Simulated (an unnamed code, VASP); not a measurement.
# Pt3ZnS4 at 2 levels of theory: results, times and hardware

The system is a crystal of composition Pt3ZnS4. A relaxation of cell and atoms at the r²SCAN+rVV10 level (8 atoms, 4×4×4 k mesh) took 33 min in VASP, with 1 MPI rank on an Intel Xeon.

Starting cell: 8 atoms, space group P-43m, edges of 5.245 Å, angles of 90°, 18.03 Å³ per atom. Relaxation of cell and atoms, computed with VASP 6.6.1. Settings: plane waves to 550 eV with PAW (Pt, S, Zn); a 4×4×4 k mesh; no spin polarisation. r²SCAN+rVV10 took 33 min with 1 MPI rank on an Intel Xeon. Result: relaxed volume 18.45 Å³/atom, no gap.

The time of r²SCAN+rVV10 includes a first relaxation with PBE, which took 4.8 min.

Starting cell: 8 atoms, edges of 5.325, 5.237 and 5.317 Å, angles of 89.5°, 90.4° and 89.9°, 18.54 Å³ per atom. Relaxation of cell and atoms, computed with the unnamed code. Settings: plane waves to 420 eV with PAW; a 4×4×4 k mesh; no spin polarisation; PBEsol. Result: relaxed volume 17.85 Å³/atom, no gap.

Each step of the r²SCAN+rVV10 run was launched with `mpirun -np 1 vasp_std > vasp.out`.

Each time is the wall time of a single run on a shared host, where other jobs can slow it. The unnamed code was a development build of December 2026. Results belong to these settings; their convergence is not shown here.
